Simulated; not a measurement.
# GaB2SiH4Cl at 2 levels of theory: results, times and hardware

GaB2SiH4Cl has 9 atoms, and is taken here as neutral and with spin multiplicity 1. A run at the r²SCAN-D4/def2-SVP level (116 basis functions) finished in 2.9 s, on 2 threads of an Intel Xeon Platinum 8259CL (Cascade Lake).

Neighbour distances: Ga–Cl 2.21 Å, B–Si 1.88 Å, B–H 1.17 to 1.19 Å. No bond of normal length joins B2SiH4 and GaCl, which come within 3.04 Å. Single points, run with an electronic-structure code. Each one ran with 2 threads of an Intel Xeon Platinum 8259CL (Cascade Lake).

| Method | Basis | Energy (hartree) | HOMO–LUMO gap (eV) | Wall time | Notes |
| --- | --- | --- | --- | --- | --- |
| r²SCAN-D4 | def2-SVP (116 functions) | −2725.98387 | 2.25 | 2.9 s | no search from other starts |
| HF | STO-3G (50 functions) | −2692.02246 | – | 2.4 s |  |

No ratio is drawn from the two times, since the runs differ in settings.

The r²SCAN-D4/def2-SVP run was launched with `dft run input.yaml --threads 2 --pin off --max-ram 4350MiB --events-out events.jsonl --progress --plain --runs-dir runs`.

Each time is the wall time of a single run on a host shared with other jobs, which makes it rough. The times of the program are those of a development build of December 2026. Unless noted, its times include a search for a lower state from other starts. The results hold for the settings shown, and need not be converged.
